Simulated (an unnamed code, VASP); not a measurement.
# Al33N31 at 2 levels of theory: results, times and hardware

The system is a supercell of composition Al33N31 with a charge of +2 per cell. A run at the HSE06 level (64 atoms, 1×1×1 shifted k mesh) took 1.8 min in the unnamed code, on 7 threads of an Arm Neoverse V2.

Cell: 64 atoms, edges of 8.755 Å, angles of 90°, 10.49 Å³ per atom. Single point with forces, populations and analysis of states, run with the unnamed code. Settings: plane waves to 420 eV with PAW; a 1×1×1 shifted k mesh; no spin polarisation; symmetry off. HSE06 took 1.8 min on 7 threads of an Arm Neoverse V2. Result: gap 1.28 eV, largest force 0.158 eV/Å.

The cell is the same as above. Single point with forces, stress and fields on a grid, run with VASP 6.6.1. Settings: plane waves to 520 eV with PAW (Al, N); a 1×1×1 shifted k mesh; no spin polarisation; symmetry off. PBEsol result: largest force 0.051 eV/Å.

The HSE06 run was launched with `dft run in.yaml --threads 7 --pin off --max-ram 13300MiB --runs-dir r --events-out ev --progress --plain`.

Times are wall-clock times, each measured once on a shared host, where other jobs can slow it. The times of the unnamed code are those of a development build of December 2026. Gaps lie between the cell's highest filled and lowest empty level on the k mesh. The 1×1×1 mesh is coarse, and a denser one would cost more. The results hold for the settings shown, and need not be converged.
